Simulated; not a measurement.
C2H5ClO at 11 levels of theory: results, times and hardware

C2H5ClO (SMILES CC=O.Cl) has 9 atoms, and is taken here as neutral and with spin multiplicity 1. A run at the CCSD(T)/def2-TZVPPD level (250 basis functions) finished in 45 s, on 4 threads of an AMD EPYC 9B45 (Zen 5). Every run below took under a minute.

Neighbour distances: C–O 1.21 Å, C–C 1.49 Å, Cl–H 1.31 Å, C–H 1.09 to 1.11 Å. No bond of normal length joins HCl and C2H4O, which come within 1.74 Å. Single points, run with an electronic-structure code. Hardware for each run: 4 threads of an AMD EPYC 9B45 (Zen 5).

Method     Basis                        Energy (hartree)  Correlation energy (hartree)  HOMO–LUMO gap (eV)  Wall time  Notes
BLYP-D4    def2-TZVPPD (250 functions)  −614.68224        –                             –                   1.0 s
PBE-D4     def2-TZVPPD (250 functions)  −614.35283        –                             –                   0.95 s
B97M-V     def2-TZVPPD (250 functions)  −614.58196        –                             –                   3.1 s
r²SCAN-D4  def2-TZVPPD (250 functions)  −614.60610        –                             –                   1.4 s
HF         STO-3G (29 functions)        −606.09254        –                             –                   0.10 s
B3LYP-D4   def2-TZVPPD (250 functions)  −614.75461        –                             –                   1.2 s
HSE06-D4   def2-TZVPPD (250 functions)  −614.37965        –                             –                   1.3 s
PBE0-D4    def2-TZVPPD (250 functions)  −614.39599        –                             6.91                1.1 s
B2PLYP     def2-TZVPPD (250 functions)  −614.47266        –                             –                   2.4 s      8 frozen orbitals
MP2        def2-QZVPPD (436 functions)  −613.94111        −0.83620                      –                   9.5 s      8 frozen orbitals
CCSD(T)    def2-TZVPPD (250 functions)  −613.93746        −0.85145                      –                   45 s       8 frozen orbitals

With matching settings and hardware, PBE0-D4/def2-TZVPPD took about 1.1 times as long as BLYP-D4/def2-TZVPPD, B2PLYP/def2-TZVPPD about 2.4 times and CCSD(T)/def2-TZVPPD about 45 times. No ratio to BLYP-D4/def2-TZVPPD is drawn for MP2/def2-QZVPPD, since the runs differ in settings.

The CCSD(T)/def2-TZVPPD run was launched with:
    dft run in.yaml --threads 4 --pin off --events-out ev --progress --plain --max-ram 9574MiB

Times are wall-clock times, each measured once on a host shared with other jobs, which makes it rough. The times of the program are those of a development build of December 2026. Unless noted, its times include a search for a lower state from other starts. The results hold for the settings shown, and need not be converged.
